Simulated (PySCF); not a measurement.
# C6H4ClFO2: results and run times by method

C6H4ClFO2 (SMILES CC1C(=O)C(F)=C(Cl)C1=O) has 14 atoms, and is taken here as neutral and with spin multiplicity 1. An NMR calculation at the PBE0/pcSseg-1 level (197 basis functions) took 66 s in PySCF, on 1 thread of an Intel Xeon at 2.7 GHz.

Neighbour distances include: C–Cl 1.69 Å, C–F 1.33 Å, C–O 1.20 Å, C–C 1.35 to 1.53 Å. NMR calculations, computed with PySCF 2.14.0 (with in-house routines). Settings: density fitting. Hardware for each run: 1 thread of an Intel Xeon at 2.7 GHz.

| Method | Basis | Mean C shielding (ppm) | Mean H shielding (ppm) | HOMO–LUMO gap (eV) | Wall time | Notes |
| --- | --- | --- | --- | --- | --- | --- |
| OLYP | pcseg-1 (164 functions) | 62.6 | 30.08 | 2.63 | 70 s | continuum solvent, chloroform |
| PBE0 | pcSseg-1 (197 functions) | 55.7 | 30.03 | 4.97 | 66 s | also field gradients, a triplet excitation and fields on a grid |

No cost ratio is given, since the runs differ in settings.

Times are wall-clock times, each measured once on a host shared with other jobs, which makes it rough. Results belong to these settings; their convergence is not shown here.
